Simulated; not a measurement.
# The cost of calculations on C2H12CuNSSi2

C2H12CuNSSi2 has 19 atoms, and is taken here with a charge of −1 and with spin multiplicity 2. A run at the PBE0-D4/def2-SVP level (187 basis functions) finished in 16 s, on 4 threads of an Arm Neoverse V1. Every run below took under a minute.

Neighbour distances include: Cu–S 2.15 Å, Cu–Si 2.98 Å, Cu–N 1.83 Å, C–S 1.82 Å. Single points, computed with an electronic-structure code. Settings: def2-SVP (187 functions); unrestricted; no search from other starts. Each one ran with 4 threads of an Arm Neoverse V1.

| Method | Energy (hartree) | Wall time | Notes |
| --- | --- | --- | --- |
| PBE-D4 | −2754.36631 | 7.5 s | started from an earlier run |
| r²SCAN-D4 | −2755.09450 | 19 s | started from an earlier run |
| PBE0-D4 | −2754.47889 | 16 s |  |

No ratio to PBE-D4 is drawn for r²SCAN-D4 or PBE0-D4, because of different settings or a start from an earlier run. The highest filled level lies above zero in at least one run, where the extra charge is then held only by the finite basis.

The PBE0-D4 run was launched with `dft run in.yaml --threads 4 --pin off --events-out ev --progress --plain --max-ram 4787MiB`.

Each time is the wall time of a single run on a host shared with other jobs, which makes it rough. The times of the program are those of a development build of December 2026. Results belong to these settings; their convergence is not shown here.
